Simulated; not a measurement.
# Timings for C5H12FN: r²SCAN, CCSD(T) and more

C5H12FN (SMILES CCC(F)CCN) has 19 atoms, and is taken here as neutral and with spin multiplicity 1. A run at the CCSD(T)/def2-SVP level (158 basis functions) finished in 40 s, on 4 threads of an Arm Neoverse V2. Every run below took under a minute.

Neighbour distances include: C–F 1.40 Å, C–N 1.45 Å, C–C 1.51 to 1.53 Å, N–H 1.02 Å. Single points, computed with an electronic-structure code. Hardware for each run: 4 threads of an Arm Neoverse V2.
- MP2 (def2-TZVPP, 385 functions; 7 frozen orbitals): 8.7 s; energy −351.68990 hartree, correlation energy −1.33693 hartree
- CCSD(T) (def2-SVP, 158 functions; 7 frozen orbitals): 40 s; energy −351.13295 hartree, correlation energy −1.18133 hartree

No ratio is drawn from the two times, since the runs differ in settings.

Another geometry was used too. Neighbour distances include: C–F 1.39 Å, C–N 1.45 Å, C–C 1.52 to 1.54 Å, N–H 1.01 to 1.02 Å. Single point, computed with an electronic-structure code. Settings: def2-SVP (158 functions); no search from other starts. r²SCAN-D4 took 1.7 s on 4 threads of an Arm Neoverse V2. Result: energy −351.88829 hartree.

The CCSD(T)/def2-SVP run was launched with `dft run input.yaml --threads 4 --pin off --max-ram 7830MiB --events-out events.jsonl --progress --plain --runs-dir runs`.

Times are wall-clock times, each measured once on a shared host, where other jobs can slow it. The times of the program are those of a development build of December 2026. Unless noted, its times include a search for a lower state from other starts. Results belong to these settings; their convergence is not shown here.
